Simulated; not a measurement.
# C2H3Na at 2 levels of theory: results, times and hardware

C2H3Na (SMILES C=[CH][Na]) has 6 atoms, and is taken here as neutral and with spin multiplicity 3, which need not be its ground state. A run at the PBE0/def2-TZVPD level (136 basis functions) took 11 s, on 1 thread of an Arm Neoverse V1.

Neighbour distances: Na–C 2.28 Å, C–C 1.34 Å, C–H 1.10 to 1.11 Å. Single point, run with an electronic-structure code. Settings: def2-TZVPD (136 functions); unrestricted. PBE0 took 11 s on 1 thread of an Arm Neoverse V1. Result: energy −239.97596 hartree.

Another geometry was used too. Neighbour distances: Na–C 2.26 Å, C–C 1.32 Å, C–H 1.09 to 1.10 Å. Single point, computed with an electronic-structure code. Settings: def2-SVP (58 functions); unrestricted; no search from other starts. r²SCAN-D4 took 3.3 s on 1 thread of an Arm Neoverse V1. Result: energy −239.94920 hartree.

The PBE0/def2-TZVPD run was launched with `dft run input.yaml --threads 1 --pin off --max-ram 2610MiB --events-out events.jsonl --progress --plain --runs-dir runs`.

Each time is the wall time of a single run on a host shared with other jobs, which makes it rough. The program was a development build of December 2026, and later builds may differ in speed. Unless noted, its times include a search for a lower state from other starts. The results hold for the settings shown, and need not be converged.
